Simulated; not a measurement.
# What r²SCAN and CAM-B3LYP cost for BH3O2ClF

BH3O2ClF has 8 atoms, and is taken here as neutral and with spin multiplicity 1. A geometry optimisation at the CAM-B3LYP-D4/def2-SVP level (89 basis functions) finished in 14 s, on 4 threads of an Arm Neoverse V1. Every run below took under a minute.

Neighbour distances at the start: B–Cl 1.77 Å, B–F 1.32 Å, B–O 1.33 Å, O–H 0.96 to 0.98 Å. No bond of normal length joins BHOClF and H2O, which come within 2.12 Å. Geometry optimisation, run with an electronic-structure code. Settings: def2-SVP (89 functions). CAM-B3LYP-D4 took 14 s on 4 threads of an Arm Neoverse V1. Result: energy −736.88536 hartree, dipole 3.70 D.

Neighbour distances at the start: B–Cl 1.79 Å, B–F 1.33 Å, B–O 1.34 Å, O–H 0.96 to 0.98 Å. No bond of normal length joins BHOClF and H2O, which come within 2.12 Å. Geometry optimisation, run with an electronic-structure code. Settings: def2-SVP (89 functions). r²SCAN-D4 took 27 s on 2 threads of an AMD EPYC 7R43 (Zen 3). Result: energy −736.79563 hartree, dipole 3.50 D.

The CAM-B3LYP-D4 run was launched with `dft run input.yaml --threads 4 --pin off --max-ram 5120MiB --backend cpu --events-out ev --progress --plain --runs-dir out`.

Each time is the wall time of a single run on a shared host, where other jobs can slow it. The times of the program are those of a development build of December 2026. Unless noted, its times include a search for a lower state from other starts. The results hold for the settings shown, and need not be converged.
